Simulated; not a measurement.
# C34H30Se6Si2: results and run times by method

C34H30Se6Si2 (SMILES C[Si](C)(C)C#Cc1ccc(-c2ccc(-c3ccc(-c4ccc(-c5ccc(-c6ccc(C#C[Si](C)(C)C)[se]6)[se]5)[se]4)[se]3)[se]2)[se]1) has 72 atoms, and is taken here as neutral and with spin multiplicity 3, which need not be its ground state. A run at the PBE0-D4/def2-SVP level (854 basis functions) took 24 s, on one NVIDIA H100 GPU and 4 threads of an AMD EPYC 7R13 (Zen 3).

Neighbour distances: C–Se 1.89 to 1.90 Å, Si–C 1.85 to 1.89 Å, C–C 1.24 to 1.44 Å, C–H 1.10 to 1.11 Å. Single points, computed with an electronic-structure code. Settings: unrestricted. Hardware for each run: one NVIDIA H100 GPU and 4 threads of an AMD EPYC 7R13 (Zen 3).

| Method | Basis | Energy (hartree) | Wall time | Notes |
| --- | --- | --- | --- | --- |
| PBE-D4 | def2-SVP (854 functions) | −16295.00274 | 9.0 s | no search from other starts; density fitting; started from an earlier run |
| PBE0-D4 | def2-SVP (854 functions) | −16295.59450 | 24 s | no search from other starts; density fitting |
| PBE-QIDH | STO-3G (326 functions) | −16113.53998 | 71 s | 98 frozen orbitals; also forces |

No ratio to PBE-D4/def2-SVP is drawn for PBE0-D4/def2-SVP or PBE-QIDH/STO-3G, since the runs differ in settings. ⟨S²⟩ of the unrestricted determinant reaches 4.28, against 2.00 for a pure spin state.

The PBE0-D4/def2-SVP run was launched with `dft run in.yaml --threads 4 --pin off --events-out ev --progress --plain --max-ram 41984MiB --backend cuda --devices 0, --max-vram 37GiB`.

Times are wall-clock times, each measured once on a host shared with other jobs, which makes it rough. Other jobs may have used the GPU too. The times of the program are those of a development build of December 2026. Unless noted, its times include a search for a lower state from other starts. The results hold for the settings shown, and need not be converged.
